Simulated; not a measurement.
CH7BFNSi at 11 levels of theory: results, times and hardware

CH7BFNSi (SMILES BNC(F)[SiH3]) has 12 atoms, and is taken here as neutral and with spin multiplicity 1. A run at the CCSD(T)/def2-TZVPP level (264 basis functions) needed 3.8 min, on 4 threads of an Arm Neoverse V1. Every run below took under five minutes.

Neighbour distances include: Si–C 1.91 Å, C–F 1.40 Å, C–N 1.42 Å, B–N 1.39 Å. Single points, run with an electronic-structure code. Each one ran with 4 threads of an Arm Neoverse V1.

Method        Basis                       Energy (hartree)  Correlation energy (hartree)  HOMO–LUMO gap (eV)  Dipole (D)  Wall time  Notes
BLYP-D4       def2-TZVPP (264 functions)  −511.31672        –                             5.64                –           2.7 s
revPBE-D4     def2-TZVPP (264 functions)  −511.25720        –                             5.64                –           2.5 s
B97M-V        def2-TZVPP (264 functions)  −511.25479        –                             6.23                –           10 s
r²SCAN-D4     def2-TZVPP (264 functions)  −511.22443        –                             6.22                1.51        6.0 s      also forces
CAM-B3LYP-D4  def2-TZVPP (264 functions)  −511.29624        –                             10.34               –           4.1 s
HSE06-D4      def2-TZVPP (264 functions)  −510.98440        –                             7.12                –           3.7 s
PBE0-D4       def2-TZVPP (264 functions)  −511.00302        –                             7.90                –           3.5 s
PBE-QIDH      def2-TZVPP (264 functions)  −510.88192        –                             –                   –           7.0 s      9 frozen orbitals
MP2           def2-QZVPP (508 functions)  −510.50958        −0.92386                      –                   –           30 s       9 frozen orbitals
RPA@PBE       def2-TZVPP (264 functions)  −510.94313        −1.43996                      –                   –           7.0 s      9 frozen orbitals
CCSD(T)       def2-TZVPP (264 functions)  −510.50529        −0.93876                      –                   –           3.8 min    9 frozen orbitals

On like hardware and at like settings, PBE-QIDH/def2-TZVPP took about 2.6 times as long as BLYP-D4/def2-TZVPP, RPA@PBE/def2-TZVPP about 2.6 times and CCSD(T)/def2-TZVPP about 83 times. No ratio to BLYP-D4/def2-TZVPP is drawn for r²SCAN-D4/def2-TZVPP or MP2/def2-QZVPP, since the runs differ in settings.

The CCSD(T)/def2-TZVPP run was launched with:
    dft run in.yaml --threads 4 --pin off --events-out ev --progress --plain --max-ram 10444MiB

Each time is the wall time of a single run on a host shared with other jobs, which makes it rough. The program was a development build of December 2026, and later builds may differ in speed. Unless noted, its times include a search for a lower state from other starts. Results belong to these settings; their convergence is not shown here.
